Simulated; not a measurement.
# Timings for LiSi15C16: PBE, HSE06 and more

The system is a supercell of composition LiSi15C16 with a charge of +2 per cell. A run at the HSE06 level (32 atoms, 1×1×1 shifted k mesh) finished in 32 s, on 8 threads of an Intel Xeon Platinum 8259CL (Cascade Lake), building on an earlier run. Every run below took under a minute.

Cell: 32 atoms, edges of 6.188, 6.188 and 10.129 Å, angles of 90°, 90° and 120°, 10.50 Å³ per atom. Single points with forces, run with an electronic-structure code. Settings: a 1×1×1 shifted k mesh; spin-polarised; total moment held. Each run used 8 threads of an Intel Xeon Platinum 8259CL (Cascade Lake).
- LDA (plane waves to 420 eV with PAW (an earlier set)): 3.9 s; gap 0.43 eV, largest force 0.158 eV/Å, net moment 1.00 μB
- PBE (plane waves to 550 eV with PAW (an earlier set)): 4.5 s; gap 0.61 eV, largest force 0.012 eV/Å, net moment 1.00 μB
- r²SCAN (plane waves to 500 eV with PAW (an earlier set)): 6.2 s; gap 0.98 eV, largest force 0.220 eV/Å, net moment 1.00 μB
- HSE06 (plane waves to 420 eV with PAW (an earlier set); started from an earlier run; also populations, field gradients and analysis of states): 32 s; largest force 0.364 eV/Å

No ratio to PBE is drawn for r²SCAN or HSE06, since the runs differ in settings. At one k point in this cell, the results of HSE06 may be off.

The HSE06 run was launched with `dft run input.yaml --threads 8 --pin off --max-ram 18841MiB --backend cpu --events-out ev --progress --plain --runs-dir out`.

Each time is the wall time of a single run on a shared host, where other jobs can slow it. The times of the program are those of a development build of December 2026. With spin, its times can include a search for a lower state. Gaps lie between the cell's highest filled and lowest empty level on the k mesh. The 1×1×1 mesh is coarse, and a denser one would cost more. The results hold for the settings shown, and need not be converged.
